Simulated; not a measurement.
What PBE and CCSD(T) cost for CH2As

CH2As has 4 atoms, and is taken here as neutral and with spin multiplicity 4, which need not be its ground state. A run at the CCSD(T)/def2-QZVPP level (206 basis functions) took 5.4 min, on 1 thread of an AMD EPYC 7R43 (Zen 3). Every run below took under ten minutes.

Neighbour distances: C–As 1.99 Å, C–H 1.08 Å. Single points, run with an electronic-structure code.

Method   Basis                       Energy (hartree)  Correlation energy (hartree)  Wall time  Hardware                                            Notes
BLYP     def2-QZVPP (206 functions)  −2275.15050       –                             6.0 s      1 thread, AMD EPYC 7R43 (Zen 3)                     unrestricted
PBE      def2-QZVPP (206 functions)  −2274.72632       –                             5.5 s      1 thread, AMD EPYC 7R43 (Zen 3)                     unrestricted
B97M-V   def2-QZVPP (206 functions)  −2274.69909       –                             20 s       1 thread, AMD EPYC 7R43 (Zen 3)                     unrestricted
r²SCAN   def2-QZVPP (206 functions)  −2275.08717       –                             13 s       1 thread, AMD EPYC 7R43 (Zen 3)                     unrestricted
HF       def2-QZVPP (206 functions)  −2273.21971       –                             8.5 s      1 thread, AMD EPYC 7R43 (Zen 3)                     unrestricted
B3LYP    def2-QZVPP (206 functions)  −2275.16338       –                             8.5 s      1 thread, AMD EPYC 7R43 (Zen 3)                     unrestricted
PBE0     def2-QZVPP (206 functions)  −2274.79766       –                             9.0 s      1 thread, AMD EPYC 7R43 (Zen 3)                     unrestricted
ωB97M-V  def2-QZVPP (206 functions)  −2274.96635       –                             22 s       1 thread, AMD EPYC 7R43 (Zen 3)                     unrestricted
B2PLYP   def2-QZVPP (206 functions)  −2274.66982       –                             17 s       1 thread, AMD EPYC 7R43 (Zen 3)                     15 frozen orbitals; unrestricted
CCSD(T)  def2-TZVPP (107 functions)  −2273.44296       −0.28056                      9.0 s      1 × NVIDIA H100 + 2 threads, AMD EPYC 7R13 (Zen 3)  15 frozen orbitals; restricted open-shell
CCSD(T)  def2-QZVPP (206 functions)  −2273.50456       −0.29530                      5.4 min    1 thread, AMD EPYC 7R43 (Zen 3)                     15 frozen orbitals; restricted open-shell

No ratio to PBE/def2-QZVPP is drawn for the higher levels, because of different hardware or settings or searches for a lower state.

The CCSD(T)/def2-QZVPP run was launched with:
    dft run in.yaml --threads 1 --pin off --events-out ev --progress --plain --max-ram 2393MiB

Each time is the wall time of a single run on a shared host, where other jobs can slow it. Other jobs may have used the GPU too. The times of the program are those of a development build of December 2026. Unless noted, its times include a search for a lower state from other starts. Results belong to these settings; their convergence is not shown here.
